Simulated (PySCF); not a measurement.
Timings for AlH5S: PBE, CCSD(T) and more

AlH5S has 7 atoms, and is taken here as neutral and with spin multiplicity 1. A run at the CCSD(T)/def2-TZVPP level (154 basis functions) finished in 1.8 min in PySCF, on 2 threads of an Intel Xeon Platinum 8259CL (Cascade Lake). Every run below took under five minutes.

Neighbour distances: Al–S 2.43 Å, S–H 1.34 to 1.57 Å, Al–H 1.58 to 1.87 Å. The geometry comes from a search for a transition state. Single points, run with PySCF 2.14.0. Settings: def2-TZVPP (154 functions); density fitting. Hardware for each run: 2 threads of an Intel Xeon Platinum 8259CL (Cascade Lake).

Method     Energy (hartree)  Correlation energy (hartree)  HOMO–LUMO gap (eV)  Dipole (D)  Wall time  Notes
PBE-D4     −643.29388        –                             5.36                1.23        7.8 s
SVWN5      −641.14299        –                             5.24                1.21        4.8 s
r²SCAN-D4  −643.55370        –                             5.91                1.27        11 s
B3LYP-D4   −643.66370        –                             6.88                1.22        6.0 s
PBE0-D4    −643.35122        –                             7.29                1.24        6.0 s
ωB97M-V    −643.54343        –                             11.00               1.24        32 s
PBE-QIDH   −643.17152        –                             –                   –           6.3 s      10 frozen orbitals
MP2        −642.63353        −0.31059                      –                   –           2.3 s      10 frozen orbitals
CCSD(T)    −642.68913        −0.36619                      –                   –           1.8 min    10 frozen orbitals

On like hardware and at like settings, r²SCAN-D4 took about 1.4 times as long as PBE-D4, ωB97M-V about 4.0 times and PBE-QIDH about 0.81 times. A ratio under one can come from fewer iterations or a quieter host. No ratio to PBE-D4 is drawn for MP2 or CCSD(T), because of a very short run or possibly different loads on the hosts. MP2 gives 85 % of the correlation energy of CCSD(T).

The CCSD(T) run was launched with:
    python input.py

Times are wall-clock times, each measured once on a shared host, where other jobs can slow it. Results belong to these settings; their convergence is not shown here.
